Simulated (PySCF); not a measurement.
# The cost of calculations on C3H3F6O

C3H3F6O (SMILES [OH2+]C(C(F)(F)F)C(F)(F)F) has 13 atoms, and is taken here with a charge of +1 and with spin multiplicity 1. An NMR calculation at the PBE0/pcSseg-1 level (185 basis functions) needed 22 s in PySCF, on 1 thread of an Arm Neoverse V2. Every run below took under a minute.

Neighbour distances include: C–F 1.30 to 1.34 Å, C–O 1.47 Å, C–C 1.54 Å, O–H 0.99 Å. NMR calculation, computed with PySCF 2.14.0 (with in-house routines). Settings: pcSseg-1 (185 functions); density fitting. PBE0 took 22 s on 1 thread of an Arm Neoverse V2. Result: mean C shielding 74.4 ppm, mean H shielding 24.63 ppm, HOMO–LUMO gap 10.25 eV.

The geometry is the same as above. Single point, computed with PySCF 2.14.0 (with in-house routines). Settings: def2-TZVP (328 functions); density fitting; continuum solvent, diethylether. ωB97X-D3(BJ) took 29 s on 1 thread of an Arm Neoverse V2. Result: energy −790.61356 hartree, HOMO–LUMO gap 15.54 eV.

Each time is the wall time of a single run on a host shared with other jobs, which makes it rough. The results hold for the settings shown, and need not be converged.
